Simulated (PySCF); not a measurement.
# What KT2 and WP04 cost for CH7NO2Si2

CH7NO2Si2 (SMILES N[SiH]1OC[SiH2]O1) has 13 atoms, and is taken here as neutral and with spin multiplicity 1. An NMR calculation at the WP04/pcSseg-1 level (151 basis functions) finished in 14 s in PySCF, on 1 thread of an Arm Neoverse V1. Every run below took under a minute.

Neighbour distances include: Si–O 1.62 to 1.66 Å, Si–N 1.71 Å, Si–C 1.92 Å, C–O 1.42 Å. NMR calculation, computed with PySCF 2.14.0 (with in-house routines). Settings: pcSseg-1 (151 functions); density fitting; continuum solvent, chloroform. WP04 took 14 s on 1 thread of an Arm Neoverse V1. Result: mean C shielding 118.5 ppm, mean H shielding 28.76 ppm, HOMO–LUMO gap 7.44 eV.

Another geometry was used too. Neighbour distances include: Si–O 1.64 to 1.70 Å, Si–N 1.71 Å, Si–C 1.97 Å, C–O 1.46 Å. NMR calculation, run with PySCF 2.14.0 (with in-house routines). Settings: cc-pVDZ (127 functions); density fitting. KT2 took 13 s on 1 thread of an Arm Neoverse V1. Result: mean C shielding 136.9 ppm, mean H shielding 27.95 ppm, HOMO–LUMO gap 5.56 eV.

Times are wall-clock times, each measured once on a host shared with other jobs, which makes it rough. Results belong to these settings; their convergence is not shown here.
